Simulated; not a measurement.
# What PBE and PBE0 cost for C11H22S

C11H22S has 34 atoms, and is taken here with a charge of +1 and with spin multiplicity 2. A run at the PBE0-D4/def2-SVP level (282 basis functions) needed 18 s, on 4 threads of an Arm Neoverse V2.

Neighbour distances: C–S 1.83 Å, C–C 1.34 to 1.53 Å, S–H 1.35 Å, C–H 1.09 to 1.11 Å. Single points, computed with an electronic-structure code. Settings: def2-SVP (282 functions); unrestricted; no search from other starts. Each run used 4 threads of an Arm Neoverse V2.

| Method | Energy (hartree) | Wall time | Notes |
| --- | --- | --- | --- |
| PBE-D4 | −829.10927 | 12 s | started from an earlier run |
| PBE0-D4 | −829.20947 | 18 s |  |
| r²SCAN0-D4 | −829.51747 | 24 s | started from an earlier run |

No ratio to PBE-D4 is drawn for PBE0-D4 or r²SCAN0-D4, because of different settings or a start from an earlier run.

The starting geometry is the same as above. Geometry optimisation, run with an electronic-structure code. Settings: def2-SVP (282 functions); unrestricted; no search from other starts. r²SCAN-D4 took 1.8 min on 4 threads of an Arm Neoverse V2. Result: energy −829.56767 hartree.

The PBE0-D4 run was launched with `dft run in.yaml --threads 4 --pin off --events-out ev --progress --plain --max-ram 6963MiB`.

Each time is the wall time of a single run on a host shared with other jobs, which makes it rough. The times of the program are those of a development build of December 2026. The results hold for the settings shown, and need not be converged.
